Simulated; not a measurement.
# How long does HSE06 take for Al48CN48?

The system is a supercell of composition Al48CN48 with a charge of +1 per cell. A run at the HSE06 level (97 atoms, 1×1×1 shifted k mesh) needed 3.8 min, on 8 threads of an Intel Xeon Platinum 8559C (Emerald Rapids), building on an earlier run. Every run below took under five minutes.

Cell: 97 atoms, edges of 10.842, 10.842 and 10.035 Å, angles of 90°, 90° and 120°, 10.53 Å³ per atom. Single points with forces, run with an electronic-structure code. Settings: a 1×1×1 shifted k mesh; spin-polarised; total moment held. Each run used 8 threads of an Intel Xeon Platinum 8559C (Emerald Rapids).
- PBE (plane waves to 420 eV with PAW (an earlier set); started from an earlier run): 8.2 s; gap 1.10 eV, largest force 0.031 eV/Å, net moment 1.00 μB
- r²SCAN (plane waves to 500 eV with PAW (an earlier set)): 30 s; gap 1.90 eV, largest force 0.160 eV/Å, net moment 1.00 μB
- HSE06 (plane waves to 420 eV with PAW (an earlier set); started from an earlier run; also populations, field gradients and analysis of states): 3.8 min; gap 2.59 eV, largest force 0.344 eV/Å, net moment 1.00 μB

No ratio to PBE is drawn for r²SCAN or HSE06, since the runs differ in settings. From PBE to HSE06 the gap goes from 1.10 to 2.59 eV.

The HSE06 run was launched with `dft run input.yaml --threads 8 --pin off --max-ram 18841MiB --backend cpu --events-out ev --progress --plain --runs-dir out`.

Each time is the wall time of a single run on a shared host, where other jobs can slow it. The times of the program are those of a development build of December 2026. With spin, its times can include a search for a lower state. Gaps lie between the cell's highest filled and lowest empty level on the k mesh. Results belong to these settings; their convergence is not shown here.
